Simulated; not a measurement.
# What HF and r²SCAN cost for Si2H2I

Si2H2I has 5 atoms, and is taken here with a charge of −1 and with spin multiplicity 1. A run at the r²SCAN-D4/def2-SVPD level (99 basis functions) finished in 7.8 s, on 1 thread of an Intel Xeon at 2.5 GHz (Skylake/Cascade Lake).

Neighbour distances: Si–I 2.67 Å, Si–Si 2.23 Å, Si–H 1.56 Å. No bond of normal length joins Si2HI and H, which come within 2.09 Å. Single points, computed with an electronic-structure code. Each one ran with 1 thread of an Intel Xeon at 2.5 GHz (Skylake/Cascade Lake).
- r²SCAN-D4 (def2-SVPD, 99 functions; no search from other starts; core potential): 7.8 s; energy −877.76051 hartree
- HF (STO-3G, 47 functions): 2.7 s; energy −7422.80474 hartree

No cost ratio is given, since the runs differ in settings. A busy host probably lengthened the runs of r²SCAN-D4/def2-SVPD and HF/STO-3G.

The r²SCAN-D4/def2-SVPD run was launched with `dft run input.yaml --threads 1 --pin off --max-ram 2610MiB --events-out events.jsonl --progress --plain --runs-dir runs`.

Times are wall-clock times, each measured once on a shared host, where other jobs can slow it. The program was a development build of December 2026, and later builds may differ in speed. Unless noted, its times include a search for a lower state from other starts. Results belong to these settings; their convergence is not shown here.
